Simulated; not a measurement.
# GeSiH6O7: results and run times by method

GeSiH6O7 has 15 atoms, and is taken here as neutral and with spin multiplicity 1. A run at the CCSD(T)/def2-SVP level (157 basis functions) took 39 s, on 8 threads of an Intel Xeon Platinum 8488C (Sapphire Rapids). Every run below took under a minute.

Neighbour distances: Ge–O 1.74 to 1.77 Å, Si–O 1.64 to 1.67 Å, O–H 0.96 to 0.97 Å. Single points, computed with an electronic-structure code. Each one ran with 8 threads of an Intel Xeon Platinum 8488C (Sapphire Rapids).

| Method | Basis | Energy (hartree) | Dipole (D) | Wall time | Notes |
| --- | --- | --- | --- | --- | --- |
| LDA | def2-TZVPP | −2889.23372 | 1.08 | 2.0 s | also forces |
| PBE-D4 | def2-TZVPP | −2896.27933 | 1.02 | 2.6 s | also forces |
| B97M-V | def2-TZVPP | −2896.66343 | 1.02 | 7.3 s | also forces |
| r²SCAN-D4 | def2-TZVPP | −2897.01225 | 1.05 | 4.3 s | also forces |
| B3LYP-D4 | def2-TZVPP | −2897.36945 | 1.06 | 6.4 s | also forces |
| PBE0-D4 | def2-TZVPP | −2896.35533 | 1.05 | 6.2 s | also forces |
| ωB97M-V | def2-TZVPP | −2897.01948 | 1.06 | 11 s | also forces |
| B2PLYP | def2-TZVPP | −2896.47968 | – | 7.7 s |  |
| MP2 | def2-TZVPP | −2894.50114 | – | 6.2 s |  |
| CCSD(T) | def2-SVP (157 functions) | −2893.06592 | – | 39 s |  |

At the same numerical settings on the same kind of machine, r²SCAN-D4/def2-TZVPP took about 1.6 times as long as PBE-D4/def2-TZVPP, and ωB97M-V/def2-TZVPP about 4.2 times. No ratio to PBE-D4/def2-TZVPP is drawn for B2PLYP/def2-TZVPP, MP2/def2-TZVPP or CCSD(T)/def2-SVP, since the runs differ in settings.

The CCSD(T)/def2-SVP run was launched with `dft run input.yaml --threads 8 --pin off --max-ram 18432MiB --backend cpu --events-out ev --progress --plain --runs-dir out`.

Times are wall-clock times, each measured once on a host shared with other jobs, which makes it rough. The times of the program are those of a development build of December 2026. Unless noted, its times include a search for a lower state from other starts. Results belong to these settings; their convergence is not shown here.
